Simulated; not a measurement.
The cost of calculations on SiNHO

SiNHO has 4 atoms, and is taken here as neutral and with spin multiplicity 1. A run at the CCSDT(Q)/cc-pVTZ level (108 basis functions) finished in 30 s, on one NVIDIA H100 GPU and 2 threads of an AMD EPYC 7R13 (Zen 3). Every run below took under a minute.

Neighbour distances: Si–N 1.65 Å, N–O 1.17 Å, Si–H 1.52 Å. Single points, computed with an electronic-structure code.

Method         Basis                       Energy (hartree)  Correlation energy (hartree)  Dipole (D)  Wall time  Hardware                                            Notes
PBE            cc-pVTZ (108 functions)     −419.75101        –                             –           3.9 s      1 thread, AMD EPYC 7R13 (Zen 3)                     unrestricted
r²SCAN         cc-pVTZ (108 functions)     −419.93218        –                             1.01        13 s       1 thread, AMD EPYC 7R13 (Zen 3)                     unrestricted; also forces
HF             cc-pVTZ (108 functions)     −418.75588        –                             –           10 s       1 thread, AMD EPYC 7R13 (Zen 3)                     unrestricted
B3LYP          cc-pVTZ (108 functions)     −420.03761        –                             –           5.5 s      1 thread, AMD EPYC 7R13 (Zen 3)                     unrestricted
HSE06          cc-pVTZ (108 functions)     −419.73935        –                             –           6.0 s      1 thread, AMD EPYC 7R13 (Zen 3)                     unrestricted
PBE0           cc-pVTZ (108 functions)     −419.75086        –                             1.13        6.5 s      1 thread, AMD EPYC 7R13 (Zen 3)                     unrestricted; also forces
B2PLYP         cc-pVTZ (108 functions)     −419.80456        –                             –           10 s       1 thread, AMD EPYC 7R13 (Zen 3)                     7 frozen orbitals; unrestricted
MP2            def2-SVPD (75 functions)    −418.94822        −0.45813                      –           0.51 s     1 thread, Arm Neoverse V1                           7 frozen orbitals; no search from other starts
RPA@PBE        cc-pVTZ (108 functions)     −419.57566        −0.89130                      –           7.5 s      1 thread, AMD EPYC 7R13 (Zen 3)                     7 frozen orbitals; unrestricted
MRCISD+Q(6,7)  6-31G (33 functions)        −418.88904        –                             –           2.0 s      1 thread, Arm Neoverse V1                           frozen core; no search from other starts
CCSD(T)        cc-pVTZ (108 functions)     −419.33718        −0.59398                      –           26 s       1 thread, AMD EPYC 7R13 (Zen 3)                     7 frozen orbitals; also forces
CCSD(T)        def2-QZVPP (214 functions)  −419.38917        −0.62839                      –           56 s       1 thread, Arm Neoverse V1                           7 frozen orbitals
CCSDT(Q)       cc-pVTZ (108 functions)     −419.34318        −0.59997                      –           30 s       1 × NVIDIA H100 + 2 threads, AMD EPYC 7R13 (Zen 3)  7 frozen orbitals

No ratio to PBE/cc-pVTZ is drawn for the higher levels, because of different hardware or settings or searches for a lower state. ⟨S²⟩ of the unrestricted determinant reaches 0.96, against 0.00 for a pure spin state. CCSDT(Q)/cc-pVTZ lies 6.00 millihartree below CCSD(T)/cc-pVTZ. The T1 diagnostic reaches 0.057, so coupled cluster is less dependable here than usual.

The CCSDT(Q)/cc-pVTZ run was launched with:
    dft run in.yaml --threads 2 --pin off --events-out ev --progress --plain --max-ram 24576MiB --backend cuda --devices 0, --max-vram 18GiB

Each time is the wall time of a single run on a shared host, where other jobs can slow it. Other jobs may have used the GPU too. The program was a development build of December 2026, and later builds may differ in speed. Unless noted, its times include a search for a lower state from other starts. The results hold for the settings shown, and need not be converged.
